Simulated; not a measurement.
# C2H5FO2: results and run times by method

C2H5FO2 (SMILES CC(O)(O)F) has 10 atoms, and is taken here as neutral and with spin multiplicity 1. A run at the CCSD(T)/def2-TZVPP level (225 basis functions) took 90 s, on 4 threads of an Arm Neoverse V2. Every run below took under five minutes.

Neighbour distances include: C–F 1.40 Å, C–O 1.36 to 1.38 Å, C–C 1.51 Å, O–H 0.96 Å. Single points, computed with an electronic-structure code. Hardware for each run: 4 threads of an Arm Neoverse V2.

| Method | Basis | Energy (hartree) | Correlation energy (hartree) | HOMO–LUMO gap (eV) | Dipole (D) | Wall time | Notes |
| --- | --- | --- | --- | --- | --- | --- | --- |
| PBE-D4 | def2-TZVPP (225 functions) | −329.32488 | – | 7.36 | 1.35 | 1.6 s | also forces |
| r²SCAN-D4 | def2-TZVPP (225 functions) | −329.51814 | – | 8.57 | 1.39 | 2.9 s | also forces |
| PBE0-D4 | def2-TZVPP (225 functions) | −329.33344 | – | 10.03 | – | 1.6 s |  |
| ωB97M-V | def2-TZVPP (225 functions) | −329.57134 | – | 13.91 | 1.42 | 6.5 s | also forces |
| ωB97X-V | def2-TZVPP (225 functions) | −329.57155 | – | 14.46 | – | 4.6 s |  |
| B2PLYP | def2-TZVPP (225 functions) | −329.45443 | – | – | – | 3.1 s | 5 frozen orbitals |
| MP2 | def2-QZVPP (435 functions) | −329.14451 | −1.15476 | – | – | 13 s | 5 frozen orbitals |
| CCSD(T) | def2-TZVPP (225 functions) | −329.10367 | −1.12874 | – | – | 90 s | 5 frozen orbitals |

With matching settings and hardware, r²SCAN-D4/def2-TZVPP took about 1.7 times as long as PBE-D4/def2-TZVPP, and ωB97M-V/def2-TZVPP about 3.9 times. No ratio to PBE-D4/def2-TZVPP is drawn for the other higher levels, since the runs differ in settings.

The CCSD(T)/def2-TZVPP run was launched with `dft run in.yaml --threads 4 --pin off --events-out ev --progress --plain --max-ram 10444MiB`.

Each time is the wall time of a single run on a shared host, where other jobs can slow it. The times of the program are those of a development build of December 2026. Unless noted, its times include a search for a lower state from other starts. The results hold for the settings shown, and need not be converged.
